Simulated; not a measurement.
# What HF and r²SCAN cost for GeSi2H3F

GeSi2H3F (SMILES F[Si]#[Ge][SiH3]) has 7 atoms, and is taken here as neutral and with spin multiplicity 1. A run at the r²SCAN-D4/def2-SVP level (97 basis functions) needed 2.2 s, on 1 thread of an Intel Xeon Platinum 8488C (Sapphire Rapids). Every run below took under ten seconds.

Neighbour distances: Ge–Si 2.41 Å, Si–F 1.73 Å, Si–H 1.47 to 1.48 Å. Single points, computed with an electronic-structure code. Hardware for each run: 1 thread of an Intel Xeon Platinum 8488C (Sapphire Rapids).
- r²SCAN-D4 (def2-SVP, 97 functions; no search from other starts): 2.2 s; energy −2756.97640 hartree, HOMO–LUMO gap 1.26 eV
- HF (STO-3G, 44 functions): 0.36 s; energy −2722.65219 hartree

No cost ratio is given, since the runs differ in settings.

The r²SCAN-D4/def2-SVP run was launched with `dft run input.yaml --threads 1 --pin off --max-ram 2610MiB --events-out events.jsonl --progress --plain --runs-dir runs`.

Each time is the wall time of a single run on a shared host, where other jobs can slow it. The program was a development build of December 2026, and later builds may differ in speed. Unless noted, its times include a search for a lower state from other starts. The results hold for the settings shown, and need not be converged.
